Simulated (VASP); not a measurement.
# PuO: results and run times by method

The system is a crystal of composition PuO. A run at the r²SCAN level (2 atoms, 8×8×8 k mesh) took 3.0 min in VASP, with 1 MPI rank on an AMD EPYC 9R14 (Zen 4). Every run below took under five minutes.

Cell: 2 atoms, space group Pm-3m, edges of 3.085 Å, angles of 90°, 14.67 Å³ per atom. Single points with populations, run with VASP 6.6.1. Settings: spin-polarised. Hardware for each run: 1 MPI rank on an AMD EPYC 9R14 (Zen 4).

| Method | Basis | k mesh | Gap (eV) | Pressure (GPa) | Net moment (μB) | Wall time | Notes |
| --- | --- | --- | --- | --- | --- | --- | --- |
| PBE | PAW (O, Pu), 600 eV | 6×6×6 | none | −1.0 | 5.93 | 30 s | also fields on a grid |
| r²SCAN | PAW (O, Pu), 800 eV | 8×8×8 | none | −2.2 | 5.97 | 3.0 min |  |

No cost ratio is given, since the runs differ in settings. The time of r²SCAN includes a first step with PBE, which took 46 s.

Each step of the r²SCAN run was launched with `mpirun -np 1 vasp_std > vasp.out`.

Times are wall-clock times, each measured once on a shared host, where other jobs can slow it. Some runs may not have reached the lowest state. The results hold for the settings shown, and need not be converged.
